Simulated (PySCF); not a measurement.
# C6H6ClNO at 2 levels of theory: results, times and hardware

C6H6ClNO (SMILES Clc1ocnc1C1CC1) has 15 atoms, and is taken here as neutral and with spin multiplicity 1. An NMR calculation at the PBE0/ANO-RCC-VDZP level (160 basis functions) needed 46 s in PySCF, on 1 thread of an Arm Neoverse V1. Every run below took under a minute.

Neighbour distances include: C–Cl 1.70 Å, C–O 1.34 to 1.36 Å, C–N 1.29 to 1.37 Å, C–C 1.37 to 1.51 Å. NMR calculations, computed with PySCF 2.14.0 (with in-house routines). Settings: density fitting. Each run used 1 thread of an Arm Neoverse V1.
- LDA (MINI, 55 functions; continuum solvent, tetrahydrofuran; also field gradients and a triplet excitation): 5.3 s; mean C shielding 156.6 ppm, mean H shielding 27.53 ppm, HOMO–LUMO gap 4.61 eV
- PBE0 (ANO-RCC-VDZP, 160 functions): 46 s; mean C shielding 115.1 ppm, mean H shielding 29.54 ppm, HOMO–LUMO gap 6.40 eV

No ratio is drawn from the two times, since the runs differ in settings.

Each time is the wall time of a single run on a host shared with other jobs, which makes it rough. The results hold for the settings shown, and need not be converged.
